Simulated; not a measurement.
# SiHF4 at 12 levels of theory: results, times and hardware

SiHF4 has 6 atoms, and is taken here as neutral and with spin multiplicity 2. A run at the CCSD(T)/def2-TZVPP level (180 basis functions) took 1.8 min, on 8 threads of an Arm Neoverse V1. Every run below took under five minutes.

Neighbour distances: Si–F 1.58 to 1.59 Å, F–H 0.92 Å. No bond of normal length joins HF and SiF3, which come within 2.32 Å. The geometry need not be a minimum. Single points, computed with an electronic-structure code. Settings: unrestricted. Hardware for each run: 8 threads of an Arm Neoverse V1.

| Method | Basis | Energy (hartree) | Correlation energy (hartree) | Wall time | Notes |
| --- | --- | --- | --- | --- | --- |
| BLYP-D4 | def2-TZVPP (180 functions) | −689.79016 | – | 1.0 s |  |
| PBE-D4 | def2-TZVPP (180 functions) | −689.28491 | – | 1.0 s |  |
| B97M-V | def2-TZVPP (180 functions) | −689.58404 | – | 3.7 s |  |
| r²SCAN-D4 | def2-TZVPP (180 functions) | −689.62625 | – | 2.4 s |  |
| HF | STO-3G (30 functions) | −678.30275 | – | 0.10 s |  |
| B3LYP-D4 | def2-TZVPP (180 functions) | −689.83494 | – | 1.3 s |  |
| PBE0-D4 | def2-TZVPP (180 functions) | −689.30865 | – | 1.4 s |  |
| ωB97M-V | def2-TZVPP (180 functions) | −689.69441 | – | 3.7 s |  |
| PBE-QIDH | def2-TZVPP (180 functions) | −689.18155 | – | 1.9 s | 9 frozen orbitals |
| MP2 | def2-QZVPP (328 functions) | −688.87859 | −1.21787 | 6.0 s | 9 frozen orbitals |
| RPA@PBE | def2-TZVPP (180 functions) | −689.22816 | −1.66519 | 2.1 s | 9 frozen orbitals |
| CCSD(T) | def2-TZVPP (180 functions) | −688.77604 | −1.14456 | 1.8 min | 9 frozen orbitals |

No ratio to PBE-D4/def2-TZVPP is drawn for the higher levels, because of different settings or searches for a lower state.

The CCSD(T)/def2-TZVPP run was launched with `dft run in.yaml --threads 8 --pin off --events-out ev --progress --plain --max-ram 19148MiB`.

Times are wall-clock times, each measured once on a host shared with other jobs, which makes it rough. The times of the program are those of a development build of December 2026. Unless noted, its times include a search for a lower state from other starts. The results hold for the settings shown, and need not be converged.
